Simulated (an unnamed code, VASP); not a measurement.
# TiGa2 at 2 levels of theory: results, times and hardware

The system is a crystal of composition TiGa2. A run at the r²SCAN level (3 atoms, 7×7×10 k mesh) took 7.1 min in VASP, with 1 MPI rank on an Intel Xeon (Emerald Rapids).

Starting cell: 3 atoms, space group P6/mmm, edges of 4.124, 4.124 and 3.608 Å, angles of 90°, 90° and 120°, 17.72 Å³ per atom. Relaxation of cell and atoms, computed with the unnamed code. Settings: plane waves to 420 eV with PAW; a 6×6×5 k mesh; no spin polarisation; PBE. Result: relaxed volume 15.98 Å³/atom, no gap.

Another cell: 3 atoms, space group P6/mmm, edges of 4.442, 4.442 and 2.623 Å, angles of 90°, 90° and 60°, 14.94 Å³ per atom. Single point with forces, stress and fields on a grid, computed with VASP 6.6.1. Settings: plane waves to 550 eV with PAW (Ga_d, Ti_sv); a 7×7×10 k mesh; no spin polarisation. r²SCAN took 7.1 min with 1 MPI rank on an Intel Xeon (Emerald Rapids). Result: no gap, pressure 6.7 GPa.

The time of r²SCAN includes a first step with PBE, which took 2.0 min.

Each step of the r²SCAN run was launched with `mpirun -np 1 vasp_std > vasp.out`.

Each time is the wall time of a single run on a shared host, where other jobs can slow it. The results hold for the settings shown, and need not be converged.
